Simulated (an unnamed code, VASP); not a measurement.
How long does r²SCAN take for ZrGeF6?

The system is a crystal of composition ZrGeF6. A run at the r²SCAN level (16 atoms, 5×5×4 k mesh) finished in 56 min in VASP, with 1 MPI rank on an Intel Xeon.

Cell: 16 atoms, space group P2/c, edges of 6.434, 5.109 and 6.805 Å, angles of 90°, 114.2° and 90°, 12.75 Å³ per atom. Single point with forces and stress, run with VASP 6.6.1. Settings: plane waves to 660 eV with PAW (F, Ge_d, Zr_sv); a 5×5×4 k mesh; no spin polarisation. r²SCAN took 56 min with 1 MPI rank on an Intel Xeon. Result: gap 5.20 eV, pressure 4.9 GPa, largest force 2.033 eV/Å.

The forces show that the atoms are well away from equilibrium. The time of r²SCAN includes a first step with PBE, which took 19 min.

Another cell: 16 atoms, space group P2/c, edges of 6.482, 5.147 and 6.855 Å, angles of 90°, 114.2° and 90°, 13.03 Å³ per atom. Single point with forces, stress, DOS, populations and fields on a grid, run with the unnamed code. Settings: plane waves to 420 eV with PAW; a 5×5×4 k mesh; no spin polarisation; started from an earlier run. PBE result: gap 4.73 eV, pressure 5.8 GPa, largest force 1.636 eV/Å.

The forces show that the atoms are well away from equilibrium.

Each step of the r²SCAN run was launched with:
    mpirun -np 1 vasp_std > vasp.out

Each time is the wall time of a single run on a shared host, where other jobs can slow it. The unnamed code was a development build of December 2026. Gaps are read on the k mesh, which can miss the band edges. Results belong to these settings; their convergence is not shown here.
